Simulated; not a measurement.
The cost of calculations on Nb7As4

The system is a periodic cell of composition Nb7As4. A run at the r²SCAN level (22 atoms, 6×6×2 k mesh) took 2.0 min, on 4 threads of an Intel Xeon at 2.5 GHz (Skylake/Cascade Lake).

Cell: 22 atoms, space group C2/m, edges of 7.983, 7.983 and 14.301 Å, angles of 104.4°, 104.4° and 25.7°, 17.37 Å³ per atom. Single points with forces and stress, run with an electronic-structure code. Settings: no spin polarisation. Hardware for each run: 4 threads of an Intel Xeon at 2.5 GHz (Skylake/Cascade Lake).

Method  Basis        k mesh   Gap (eV)  Pressure (GPa)  Largest force (eV/Å)  Wall time  Notes
PBE     PAW, 420 eV  10×10×4  none      −1.8            0.219                 4.9 min    also populations
PBEsol  PAW, 420 eV  10×10×4  none      −7.5            0.209                 4.7 min    also populations
r²SCAN  PAW, 500 eV  6×6×2    none      −3.4            0.180                 2.0 min

No ratio to PBE is drawn for r²SCAN, since the runs differ in settings.

The r²SCAN run was launched with:
    dft run input.yaml --threads 4 --pin off --max-ram 10240MiB --backend cpu --events-out ev --progress --plain --runs-dir out

Each time is the wall time of a single run on a shared host, where other jobs can slow it. The times of the program are those of a development build of December 2026. Results belong to these settings; their convergence is not shown here.
